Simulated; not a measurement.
# C2H9PSi2 at 2 levels of theory: results, times and hardware

C2H9PSi2 has 14 atoms, and is taken here as neutral and with spin multiplicity 3, which need not be its ground state. A run at the PBE0/def2-SVPD level (184 basis functions) needed 87 s, on 2 threads of an Arm Neoverse N1. Every run below took under five minutes.

Neighbour distances include: Si–P 2.28 Å, Si–Si 2.66 Å, Si–C 1.91 Å, P–H 1.43 Å. Single point, run with an electronic-structure code. Settings: def2-SVPD (184 functions); unrestricted. PBE0 took 87 s on 2 threads of an Arm Neoverse N1. Result: energy −1000.96610 hartree.

Another geometry was used too. Neighbour distances include: Si–P 2.25 Å, Si–Si 2.76 Å, Si–C 1.92 Å, P–H 1.38 Å. Single point, run with an electronic-structure code. Settings: def2-SVP (127 functions); unrestricted; no search from other starts. r²SCAN-D4 took 12 s on 2 threads of an Arm Neoverse N1. Result: energy −1001.28538 hartree.

The PBE0/def2-SVPD run was launched with `dft run input.yaml --threads 2 --pin off --max-ram 4350MiB --events-out events.jsonl --progress --plain --runs-dir runs`.

Times are wall-clock times, each measured once on a shared host, where other jobs can slow it. The times of the program are those of a development build of December 2026. Unless noted, its times include a search for a lower state from other starts. The results hold for the settings shown, and need not be converged.
